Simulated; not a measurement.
# Timings for MnTe: PBE and r²SCAN

The system is a crystal of composition MnTe. A run at the r²SCAN level (4 atoms, 12×12×6 k mesh) finished in 3.6 min, on 1 thread of an Intel Xeon Platinum 8259CL (Cascade Lake), building on an earlier run. Every run below took under five minutes.

Starting cell: 4 atoms, space group P6_3/mmc, edges of 4.155, 4.155 and 6.711 Å, angles of 90°, 90° and 120°, 25.08 Å³ per atom. Relaxation of cell and atoms, run with an electronic-structure code. Further output: populations. Settings: plane waves to 420 eV with PAW; a 12×12×6 k mesh; spin-polarised. PBE-D3(BJ) took 4.6 min on 1 thread of an Intel Xeon at 2.7 GHz. Result: relaxed volume 21.63 Å³/atom, no gap.

Another cell: 4 atoms, space group P6_3/mmc, edges of 4.173, 4.173 and 6.754 Å, angles of 90°, 90° and 120°, 25.47 Å³ per atom. Single point with forces, stress, bands on a path, DOS, Bader charges, populations and fields on a grid, run with an electronic-structure code. Settings: plane waves to 500 eV with PAW; a 12×12×6 k mesh; spin-polarised; started from an earlier run. r²SCAN took 3.6 min on 1 thread of an Intel Xeon Platinum 8259CL (Cascade Lake). Result: no gap, pressure 0.0 GPa, net moment 9.96 μB.

The r²SCAN run was launched with `dft run input.yaml --threads 1 --pin off --max-ram 2560MiB --backend cpu --events-out ev --progress --plain --runs-dir out`.

Each time is the wall time of a single run on a host shared with other jobs, which makes it rough. The times of the program are those of a development build of December 2026. With spin, its times can include a search for a lower state. Some runs may not have reached the lowest state. Results belong to these settings; their convergence is not shown here.
